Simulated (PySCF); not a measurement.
# The cost of calculations on C7H11Tb

C7H11Tb has 19 atoms, and is taken here as neutral and with spin multiplicity 1. A run at the TPSSh level (186 basis functions) needed 22 s in PySCF, on 4 threads of an Arm Neoverse V2, building on an earlier run. Every run below took under a minute.

Neighbour distances: Tb–C 2.41 to 2.71 Å, C–C 1.41 to 1.42 Å, C–H 1.09 to 1.11 Å. Single points with forces, run with PySCF 2.14.0. Settings: Tb lcecp-1-SVP with ECP54, C def2-SVP, H def2-SVP (186 functions); density fitting; 8 f electrons in the core, outside the multiplicity; started from an earlier run. Each run used 4 threads of an Arm Neoverse V2.
- TPSS: 23 s; energy −309.72126 hartree, HOMO–LUMO gap 2.60 eV, dipole 1.13 D
- TPSSh: 22 s; energy −309.69053 hartree, HOMO–LUMO gap 3.37 eV, dipole 1.16 D

No ratio is drawn from the two times, because of a start from an earlier run.

The TPSSh run was launched with `OMP_NUM_THREADS=4 python run.py`.

Times are wall-clock times, each measured once on a host shared with other jobs, which makes it rough. Results belong to these settings; their convergence is not shown here.
